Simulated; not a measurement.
# How long does CCSD(T) take for C2H7OSi?

C2H7OSi (SMILES [CH2][SiH](C)O) has 11 atoms, and is taken here as neutral and with spin multiplicity 2. A run at the CCSD(T)/def2-TZVPP level (233 basis functions) took 20 min, on 4 threads of an Arm Neoverse V1.

Neighbour distances include: Si–O 1.65 Å, Si–C 1.84 to 1.86 Å, Si–H 1.49 Å, O–H 0.96 Å. Single points, computed with an electronic-structure code. Settings: unrestricted. Each run used 4 threads of an Arm Neoverse V1.

| Method | Basis | Energy (hartree) | Correlation energy (hartree) | Dipole (D) | Wall time | Notes |
| --- | --- | --- | --- | --- | --- | --- |
| LDA | def2-TZVPP (233 functions) | −442.73580 | – | – | 1.6 s |  |
| revPBE-D4 | def2-TZVPP (233 functions) | −445.12834 | – | – | 3.1 s |  |
| B97M-V | def2-TZVPP (233 functions) | −445.12587 | – | – | 12 s |  |
| r²SCAN-D4 | def2-TZVPP (233 functions) | −445.11241 | – | 1.87 | 7.0 s | also forces |
| CAM-B3LYP-D4 | def2-TZVPP (233 functions) | −445.16315 | – | – | 5.0 s |  |
| HSE06-D4 | def2-TZVPP (233 functions) | −444.90681 | – | – | 4.8 s |  |
| PBE0-D4 | def2-TZVPP (233 functions) | −444.92258 | – | – | 4.2 s |  |
| PBE-QIDH | def2-TZVPP (233 functions) | −444.81263 | – | – | 6.0 s | 8 frozen orbitals |
| MP2 | def2-QZVPP (451 functions) | −444.46481 | −0.73623 | – | 28 s | 8 frozen orbitals |
| RPA@PBE | def2-TZVPP (233 functions) | −444.83149 | −1.16690 | – | 7.0 s | 8 frozen orbitals |
| CCSD(T) | def2-TZVPP (233 functions) | −444.46848 | −0.75675 | – | 20 min | 8 frozen orbitals |

No ratio to LDA/def2-TZVPP is drawn for the higher levels, because of different settings or searches for a lower state.

The CCSD(T)/def2-TZVPP run was launched with `dft run in.yaml --threads 4 --pin off --events-out ev --progress --plain --max-ram 10444MiB`.

Times are wall-clock times, each measured once on a host shared with other jobs, which makes it rough. The times of the program are those of a development build of December 2026. Unless noted, its times include a search for a lower state from other starts. Results belong to these settings; their convergence is not shown here.
